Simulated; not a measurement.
The cost of calculations on GaAlNH3

GaAlNH3 has 6 atoms, and is taken here as neutral and with spin multiplicity 1. A run at the CCSD(T)/def2-TZVPP level (163 basis functions) needed 27 s, on 2 threads of an Arm Neoverse V1. Every run below took under a minute.

Neighbour distances include: Ga–Al 2.36 Å, Ga–N 1.90 Å, Al–N 1.77 Å, Ga–H 1.57 Å. Single points, run with an electronic-structure code. Settings: def2-TZVPP (163 functions). Each run used 2 threads of an Arm Neoverse V1.

Method     Energy (hartree)  Correlation energy (hartree)  HOMO–LUMO gap (eV)  Wall time  Notes
PBE-D4     −2223.37694       –                             –                   1.6 s
r²SCAN-D4  −2223.80101       –                             –                   4.1 s
B3LYP-D4   −2223.95005       –                             –                   2.6 s
PBE0-D4    −2223.43662       –                             4.79                2.3 s
ωB97M-V    −2223.72152       –                             –                   8.5 s
CCSD(T)    −2221.93460       −0.55215                      –                   27 s       15 frozen orbitals

On like hardware and at like settings, r²SCAN-D4 took about 2.6 times as long as PBE-D4, ωB97M-V about 5.5 times and CCSD(T) about 17 times.

The CCSD(T) run was launched with:
    dft run in.yaml --threads 2 --pin off --events-out ev --progress --plain --max-ram 4352MiB

Times are wall-clock times, each measured once on a shared host, where other jobs can slow it. The times of the program are those of a development build of December 2026. Unless noted, its times include a search for a lower state from other starts. Results belong to these settings; their convergence is not shown here.
